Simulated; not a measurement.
BSiH5 at 12 levels of theory: results, times and hardware

BSiH5 has 7 atoms, and is taken here as neutral and with spin multiplicity 1. A run at the CCSDT(Q)/cc-pVTZ level (134 basis functions) finished in 17 s, on one NVIDIA H100 GPU and 2 threads of an AMD EPYC 7R13 (Zen 3).

Neighbour distances: Si–H 1.53 Å, B–H 1.19 Å. No bond of normal length joins BH3 and SiH2, which come within 2.16 Å. The geometry need not be a minimum. Single points, computed with an electronic-structure code.

Method          Basis                     Energy (hartree)  Correlation energy (hartree)  Wall time  Hardware                                            Notes
PBE             cc-pVTZ (134 functions)   −317.01058        –                             2.0 s      1 × NVIDIA H100 + 2 threads, AMD EPYC 7R13 (Zen 3)  unrestricted
r²SCAN          cc-pVTZ (134 functions)   −317.16430        –                             2.6 s      1 × NVIDIA H100 + 2 threads, AMD EPYC 7R13 (Zen 3)  unrestricted
HF              cc-pVTZ (134 functions)   −316.41614        –                             3.8 s      1 thread, AMD EPYC 7R13 (Zen 3)                     unrestricted
B3LYP           cc-pVTZ (134 functions)   −317.26121        –                             1.5 s      1 × NVIDIA H100 + 2 threads, AMD EPYC 7R13 (Zen 3)  unrestricted
PBE0            cc-pVTZ (134 functions)   −317.05068        –                             1.6 s      1 × NVIDIA H100 + 2 threads, AMD EPYC 7R13 (Zen 3)  unrestricted
ωB97M-V         cc-pVTZ (134 functions)   −317.16819        –                             2.1 s      1 × NVIDIA H100 + 2 threads, AMD EPYC 7R13 (Zen 3)  unrestricted
B2PLYP          cc-pVTZ (134 functions)   −317.06768        –                             1.5 s      1 × NVIDIA H100 + 2 threads, AMD EPYC 7R13 (Zen 3)  6 frozen orbitals; unrestricted
MP2             6-31++G** (72 functions)  −316.56253        −0.18131                      0.96 s     1 thread, Arm Neoverse V1                           6 frozen orbitals; no search from other starts; also forces
RPA@PBE         cc-pVTZ (134 functions)   −316.88441        −0.49295                      2.1 s      1 × NVIDIA H100 + 2 threads, AMD EPYC 7R13 (Zen 3)  6 frozen orbitals; unrestricted
SC-NEVPT2(2,2)  cc-pVDZ (57 functions)    −316.58068        –                             1.1 s      1 thread, Arm Neoverse V1                           frozen core
CCSD(T)         cc-pVTZ (134 functions)   −316.69922        −0.28485                      1.4 s      1 × NVIDIA H100 + 2 threads, AMD EPYC 7R13 (Zen 3)  6 frozen orbitals
CCSDT(Q)        cc-pVTZ (134 functions)   −316.70082        −0.28645                      17 s       1 × NVIDIA H100 + 2 threads, AMD EPYC 7R13 (Zen 3)  6 frozen orbitals

No ratio to PBE/cc-pVTZ is drawn for the higher levels, because of different hardware or settings or searches for a lower state. ⟨S²⟩ of the unrestricted determinant reaches 0.30, against 0.00 for a pure spin state. CCSDT(Q)/cc-pVTZ lies 1.60 millihartree below CCSD(T)/cc-pVTZ.

The CCSDT(Q)/cc-pVTZ run was launched with:
    dft run in.yaml --threads 2 --pin off --events-out ev --progress --plain --max-ram 16896MiB --backend cuda --devices 0, --max-vram 18GiB

Each time is the wall time of a single run on a shared host, where other jobs can slow it. Other jobs may have used the GPU too. The times of the program are those of a development build of December 2026. Unless noted, its times include a search for a lower state from other starts. The results hold for the settings shown, and need not be converged.
